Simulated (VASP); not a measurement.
# The cost of calculations on YSi14C16

The system is a supercell of composition YSi14C16 with a charge of −2 per cell. A run at the r²SCANh level (31 atoms, 1×1×1 k mesh) took 13 min in VASP, with 1 MPI rank on an Intel Xeon.

Cell: 31 atoms, edges of 6.188, 6.188 and 10.129 Å, angles of 90°, 90° and 120°, 10.83 Å³ per atom. Single points with forces, stress and populations, computed with VASP 6.6.1. Settings: a 1×1×1 k mesh; spin-polarised; total moment held. Each one ran with 1 MPI rank on an Intel Xeon.

| Method | Basis | Largest force (eV/Å) | Net moment (μB) | Wall time | Notes |
| --- | --- | --- | --- | --- | --- |
| PBE | PAW (C, Si, Y_sv), 520 eV | 0.029 | 1.00 | 2.4 min |  |
| r²SCANh | PAW (C, Si, Y_sv), 580 eV | 0.452 | 1.00 | 13 min | PRECFOCK = Fast |

No ratio is drawn from the two times, since the runs differ in settings. The time of r²SCANh includes a first step with PBE, which took 2.4 min.

Each step of the r²SCANh run was launched with `mpirun -np 1 vasp_gam > vasp.out`.

Times are wall-clock times, each measured once on a host shared with other jobs, which makes it rough. The 1×1×1 mesh is coarse, and a denser one would cost more. Results belong to these settings; their convergence is not shown here.
